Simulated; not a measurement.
# How long does PBE-QIDH take for InNH3SBr?

InNH3SBr has 7 atoms, and is taken here with a charge of −1 and with spin multiplicity 2. A run at the PBE-QIDH/ANO-RCC-VTZP level (217 basis functions) took 50 s, on 4 threads of an Arm Neoverse V2. Every run below took under a minute.

Neighbour distances include: In–Br 2.47 Å, In–S 2.37 Å, In–N 2.01 Å, S–H 1.34 Å. Single points with forces, run with an electronic-structure code. Settings: unrestricted. Hardware for each run: 4 threads of an Arm Neoverse V2.
- PBEsol (def2-TZVP, 184 functions; core potential): 4.8 s; energy −3215.81544 hartree
- PBE-QIDH (ANO-RCC-VTZP, 217 functions; 33 frozen orbitals): 50 s; energy −8941.36367 hartree

No ratio is drawn from the two times, since the runs differ in settings.

The PBE-QIDH/ANO-RCC-VTZP run was launched with `dft run in.yaml --threads 4 --pin off --events-out ev --progress --plain --max-ram 10444MiB`.

Each time is the wall time of a single run on a host shared with other jobs, which makes it rough. The times of the program are those of a development build of December 2026. Unless noted, its times include a search for a lower state from other starts. The results hold for the settings shown, and need not be converged.
